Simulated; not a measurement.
# CH4Al2Si at 2 levels of theory: results, times and hardware

CH4Al2Si (SMILES [CH3][Al]1[AlH][Si]1) has 8 atoms, and is taken here as neutral and with spin multiplicity 3, which need not be its ground state. A run at the PBE0/def2-TZVPD level (202 basis functions) needed 15 s, on 1 thread of an Intel Xeon 6975P-C (Granite Rapids). Every run below took under a minute.

Neighbour distances include: Al–Si 2.28 to 2.29 Å, Al–Al 2.75 Å, Al–C 1.97 Å, Al–H 1.61 Å. Single point, run with an electronic-structure code. Settings: def2-TZVPD (202 functions); unrestricted. PBE0 took 15 s on 1 thread of an Intel Xeon 6975P-C (Granite Rapids). Result: energy −814.41562 hartree.

Another geometry was used too. Neighbour distances include: Al–Si 2.37 to 2.38 Å, Al–Al 2.69 Å, Al–C 2.06 Å, Al–H 1.71 Å. Single point, computed with an electronic-structure code. Settings: def2-SVP (88 functions); unrestricted; no search from other starts. r²SCAN-D4 took 2.8 s on 1 thread of an Intel Xeon 6975P-C (Granite Rapids). Result: energy −814.39774 hartree.

The PBE0/def2-TZVPD run was launched with `dft run input.yaml --threads 1 --pin off --max-ram 2610MiB --events-out events.jsonl --progress --plain --runs-dir runs`.

Times are wall-clock times, each measured once on a shared host, where other jobs can slow it. The program was a development build of December 2026, and later builds may differ in speed. Unless noted, its times include a search for a lower state from other starts. Results belong to these settings; their convergence is not shown here.
